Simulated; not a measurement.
# The cost of calculations on C6H8CuNO

C6H8CuNO has 17 atoms, and is taken here with a charge of +1 and with spin multiplicity 2. A run at the PBE0-D4/def2-TZVP level (341 basis functions) took 30 s, on 4 threads of an Arm Neoverse V2. Every run below took under a minute.

Neighbour distances include: Cu–O 1.77 Å, Cu–N 1.85 Å, C–O 1.38 Å, C–N 1.36 Å. Single points, computed with an electronic-structure code. Settings: def2-TZVP (341 functions); unrestricted; no search from other starts. Each run used 4 threads of an Arm Neoverse V2.

| Method | Energy (hartree) | Wall time | Notes |
| --- | --- | --- | --- |
| PBE-D4 | −2003.18241 | 12 s | started from an earlier run |
| PBE0-D4 | −2003.18652 | 30 s |  |

No ratio is drawn from the two times, since the runs differ in settings.

The PBE0-D4 run was launched with `dft run in.yaml --threads 4 --pin off --events-out ev --progress --plain --max-ram 4787MiB`.

Each time is the wall time of a single run on a host shared with other jobs, which makes it rough. The program was a development build of December 2026, and later builds may differ in speed. Results belong to these settings; their convergence is not shown here.
